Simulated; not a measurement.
The cost of calculations on Ta5

Ta5 has 5 atoms, and is taken here with a charge of +1 and with spin multiplicity 1. A run at the CCSD(T)/def2-SVP level (160 basis functions) took 1.8 min, on 4 threads of an AMD EPYC 9R45 (Zen 5), building on an earlier run.

Neighbour distances: Ta–Ta 2.54 to 4.08 Å. Single points, computed with an electronic-structure code. Settings: no search from other starts; core potential; started from an earlier run. Each one ran with 4 threads of an AMD EPYC 9R45 (Zen 5).

Method      Basis                      Energy (hartree)  Correlation energy (hartree)  HOMO–LUMO gap (eV)  Wall time  Notes
PBE-D4      def2-TZVP (200 functions)  −284.94343        –                             0.60                2.1 s      also forces
r²SCAN-D4   def2-TZVP (200 functions)  −284.84938        –                             0.78                3.4 s
PBE0-D4     def2-TZVP (200 functions)  −284.64057        –                             2.14                2.4 s
r²SCANh-D4  def2-TZVP (200 functions)  −284.72340        –                             1.37                3.9 s
PBE-QIDH    def2-TZVP (200 functions)  −284.18562        –                             –                   5.5 s      no frozen orbitals
MP2         def2-TZVP (200 functions)  −283.52553        −2.21299                      –                   13 s       no frozen orbitals
RPA@PBE     def2-TZVP (200 functions)  −283.76198        −2.56125                      –                   4.9 s      no frozen orbitals
CCSD(T)     def2-SVP (160 functions)   −282.90755        −1.68403                      –                   1.8 min    no frozen orbitals

No ratio to PBE-D4/def2-TZVP is drawn for the higher levels, since the runs differ in settings. The T1 diagnostic reaches 0.054, so coupled cluster is less dependable here than usual.

The CCSD(T)/def2-SVP run was launched with:
    dft run in.yaml --threads 4 --pin off --events-out ev --progress --plain --max-ram 4787MiB

Times are wall-clock times, each measured once on a shared host, where other jobs can slow it. The program was a development build of December 2026, and later builds may differ in speed. Results belong to these settings; their convergence is not shown here.
